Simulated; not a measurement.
# The cost of calculations on In5Sn5

In5Sn5 has 10 atoms, and is taken here with a charge of −1 and with spin multiplicity 1. A run at the PBE0-D4/def2-SVP level (260 basis functions) needed 33 s, on 4 threads of an Arm Neoverse V1, building on an earlier run.

Neighbour distances: Sn–Sn 2.88 to 3.31 Å, In–Sn 2.87 to 3.46 Å, In–In 3.01 to 3.26 Å. Single points, run with an electronic-structure code. Settings: def2-SVP (260 functions); no search from other starts; core potential; started from an earlier run. Hardware for each run: 4 threads of an Arm Neoverse V1.

| Method | Energy (hartree) | HOMO–LUMO gap (eV) | Wall time | Notes |
| --- | --- | --- | --- | --- |
| PBE-D4 | −2022.72513 | 0.82 | 14 s | also forces |
| r²SCAN-D4 | −2023.41956 | 0.95 | 29 s |  |
| PBE0-D4 | −2022.72508 | 1.83 | 33 s |  |

No ratio to PBE-D4 is drawn for r²SCAN-D4 or PBE0-D4, since the runs differ in settings.

The PBE0-D4 run was launched with `dft run in.yaml --threads 4 --pin off --events-out ev --progress --plain --max-ram 6963MiB`.

Times are wall-clock times, each measured once on a host shared with other jobs, which makes it rough. The program was a development build of December 2026, and later builds may differ in speed. The results hold for the settings shown, and need not be converged.
